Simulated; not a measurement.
# GeSi3H10: results and run times by method

GeSi3H10 has 14 atoms, and is taken here as neutral and with spin multiplicity 3, which need not be its ground state. A run at the PBE0-D4/def2-TZVP level (219 basis functions) took 34 s, on 2 threads of an AMD EPYC 7R13 (Zen 3). Every run below took under a minute.

Neighbour distances: Ge–Si 2.38 Å, Ge–H 1.54 Å, Si–H 1.49 to 1.50 Å. Single points, run with an electronic-structure code. Settings: def2-TZVP (219 functions); unrestricted; no search from other starts. Hardware for each run: 2 threads of an AMD EPYC 7R13 (Zen 3).

| Method | Energy (hartree) | Wall time | Notes |
| --- | --- | --- | --- |
| PBE-D4 | −2950.53862 | 17 s | started from an earlier run |
| r²SCAN-D4 | −2951.21677 | 39 s | started from an earlier run |
| PBE0-D4 | −2950.67998 | 34 s |  |

No ratio to PBE-D4 is drawn for r²SCAN-D4 or PBE0-D4, because of different settings or a start from an earlier run.

The PBE0-D4 run was launched with `dft run in.yaml --threads 2 --pin off --events-out ev --progress --plain --max-ram 32768MiB --backend cpu`.

Each time is the wall time of a single run on a host shared with other jobs, which makes it rough. The program was a development build of December 2026, and later builds may differ in speed. The results hold for the settings shown, and need not be converged.
